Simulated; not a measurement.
# Timings for Hf3O4: PBE, MP2 and more

Hf3O4 has 7 atoms, and is taken here with a charge of +1 and with spin multiplicity 2. A run at the MP2/def2-TZVP level (244 basis functions) took 17 s, on 4 threads of an Arm Neoverse V1, building on an earlier run. Every run below took under a minute.

Neighbour distances: Hf–Hf 2.71 to 2.86 Å, Hf–O 1.97 to 2.15 Å, O–O 1.50 Å. Single points, run with an electronic-structure code. Settings: def2-TZVP (244 functions); unrestricted; no search from other starts; core potential; started from an earlier run. Hardware for each run: 4 threads of an Arm Neoverse V1.

| Method | Energy (hartree) | Correlation energy (hartree) | Wall time | Notes |
| --- | --- | --- | --- | --- |
| PBE-D4 | −444.73073 | – | 13 s | also forces |
| r²SCAN-D4 | −444.87782 | – | 27 s |  |
| HF | −441.84822 | – | 22 s |  |
| PBE0-D4 | −444.57913 | – | 23 s |  |
| r²SCAN0-D4 | −444.66958 | – | 39 s |  |
| MP2 | −443.59056 | −1.74234 | 17 s | 4 frozen orbitals |

No ratio to PBE-D4 is drawn for the higher levels, since the runs differ in settings. ⟨S²⟩ of the unrestricted determinant reaches 2.31, against 0.75 for a pure spin state.

The MP2 run was launched with `dft run in.yaml --threads 4 --pin off --events-out ev --progress --plain --max-ram 8704MiB`.

Each time is the wall time of a single run on a host shared with other jobs, which makes it rough. The program was a development build of December 2026, and later builds may differ in speed. The results hold for the settings shown, and need not be converged.
